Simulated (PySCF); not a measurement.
# Timings for C6H10F2: mPW1PW91 and PBE0

C6H10F2 (SMILES CCCC=CC(F)F) has 18 atoms, and is taken here as neutral and with spin multiplicity 1. A run at the PBE0/def2-SVP level (162 basis functions) took 12 s in PySCF, on 1 thread of an Arm Neoverse V1.

Neighbour distances: C–F 1.35 to 1.36 Å, C–C 1.32 to 1.54 Å, C–H 1.08 to 1.10 Å. NMR calculation, run with PySCF 2.14.0 (with in-house routines). Settings: pcSseg-1 (186 functions); density fitting; continuum solvent, chloroform. mPW1PW91 took 32 s on 1 thread of an Arm Neoverse V1. Result: mean C shielding 106.1 ppm, mean H shielding 28.67 ppm, HOMO–LUMO gap 7.43 eV.

The geometry is the same as above. Single point, computed with PySCF 2.14.0 (with in-house routines). Settings: def2-SVP (162 functions); density fitting; continuum solvent, chloroform. PBE0 took 12 s on 1 thread of an Arm Neoverse V1. Result: energy −433.52782 hartree, HOMO–LUMO gap 7.48 eV, dipole 3.08 D.

Each time is the wall time of a single run on a host shared with other jobs, which makes it rough. Results belong to these settings; their convergence is not shown here.
